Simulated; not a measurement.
What PBEsol and HSE06 cost for Ca31Se32

The system is a supercell of composition Ca31Se32 with a charge of −2 per cell. A run at the HSE06 level (63 atoms, 1×1×1 shifted k mesh) took 95 s, on one NVIDIA H100 GPU and 4 threads of an AMD EPYC 7R13 (Zen 3). Every run below took under five minutes.

Cell: 63 atoms, edges of 11.737 Å, angles of 90°, 25.66 Å³ per atom. Single point with forces, populations, fields on a grid and analysis of states, run with an electronic-structure code. Settings: plane waves to 420 eV with PAW; a 1×1×1 shifted k mesh; no spin polarisation; symmetry off. HSE06 took 95 s on one NVIDIA H100 GPU and 4 threads of an AMD EPYC 7R13 (Zen 3). Result: gap 3.44 eV, largest force 0.023 eV/Å.

Starting cell: 63 atoms, edges of 11.737 Å, angles of 90°, 25.66 Å³ per atom. Its atoms' positions may differ from those above. Relaxation of the atoms, computed with an electronic-structure code. Further output: populations. Settings: plane waves to 420 eV with PAW; a 1×1×1 shifted k mesh; no spin polarisation; symmetry off. PBEsol took 16 s on one NVIDIA H100 GPU and 4 threads of an AMD EPYC 7R13 (Zen 3). Result: gap 2.39 eV.

The HSE06 run was launched with:
    dft run in.yaml --threads 4 --pin off --max-ram 42750MiB --runs-dir r --events-out ev --progress --plain --backend cuda --devices 0, --max-vram 37GiB

Times are wall-clock times, each measured once on a shared host, where other jobs can slow it. Other jobs may have used the GPU too. The times of the program are those of a development build of December 2026. Gaps lie between the cell's highest filled and lowest empty level on the k mesh. Results belong to these settings; their convergence is not shown here.
